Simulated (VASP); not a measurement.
# What PBE and r²SCAN cost for Ca3Lu

The system is a crystal of composition Ca3Lu. A run at the r²SCAN level (4 atoms, 4×4×4 k mesh) finished in 7.9 min in VASP, with 1 MPI rank on an AMD EPYC (Zen 5). Every run below took under ten minutes.

Cell: 4 atoms, space group Pm-3m, edges of 5.362 Å, angles of 90°, 38.54 Å³ per atom. Single points with fields on a grid, run with VASP 6.6.1. Settings: plane waves to 520 eV with PAW (Ca_sv, Lu); a 5×5×5 k mesh.

| Method | Gap (eV) | Pressure (GPa) | Wall time | Hardware | Notes |
| --- | --- | --- | --- | --- | --- |
| LDA+SOC | – | −2.4 | 5.1 min | 1 MPI rank, AMD EPYC 7R43 (Zen 3) | noncollinear spin; also populations |
| PBE | none | 0.0 | 40 s | 1 MPI rank, Intel Xeon Platinum 8488C (Sapphire Rapids) | no spin polarisation |

No ratio is drawn from the two times, since the runs differ in hardware and settings.

Another cell: 4 atoms, space group Pm-3m, edges of 6.645 Å, angles of 90°, 73.35 Å³ per atom. Single point, run with VASP 6.6.1. Settings: plane waves to 660 eV with PAW (Ca_sv, Lu); a 4×4×4 k mesh; no spin polarisation. r²SCAN took 7.9 min with 1 MPI rank on an AMD EPYC (Zen 5). Result: no gap, pressure 0.0 GPa.

The time of r²SCAN includes a first step with PBE, which took 1.7 min.

Each step of the r²SCAN run was launched with `mpirun -np 1 vasp_std > vasp.out`.

Each time is the wall time of a single run on a host shared with other jobs, which makes it rough. Results belong to these settings; their convergence is not shown here.
